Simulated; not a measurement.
ZrCoF6: results and run times by method

The system is a crystal of composition ZrCoF6. A run at the r²SCAN level (8 atoms, 6×6×6 k mesh) finished in 5.7 min, on 1 thread of an Intel Xeon 6975P-C (Granite Rapids). Every run below took under ten minutes.

Cell: 8 atoms, space group R-3m, edges of 4.439 Å, angles of 93.5°, 10.87 Å³ per atom. Single points with forces, stress and populations, run with an electronic-structure code. Settings: a 6×6×6 k mesh; spin-polarised. Each run used 1 thread of an Intel Xeon 6975P-C (Granite Rapids).

Method  Basis        Gap (eV)  Pressure (GPa)  Largest force (eV/Å)  Net moment (μB)  Wall time  Notes
PBE     PAW, 420 eV  0.22      0.2             0.187                 3.00             5.9 min    also bands on a path, DOS and Bader charges
r²SCAN  PAW, 500 eV  0.52      −5.0            –                     3.00             5.7 min

No cost ratio is given, since the runs differ in settings.

The r²SCAN run was launched with:
    dft run input.yaml --threads 1 --pin off --max-ram 2560MiB --backend cpu --events-out ev --progress --plain --runs-dir out

Each time is the wall time of a single run on a shared host, where other jobs can slow it. The program was a development build of December 2026, and later builds may differ in speed. With spin, its times can include a search for a lower state. Gaps are read on the k mesh, which can miss the band edges. Some runs may not have reached the lowest state. Results belong to these settings; their convergence is not shown here.
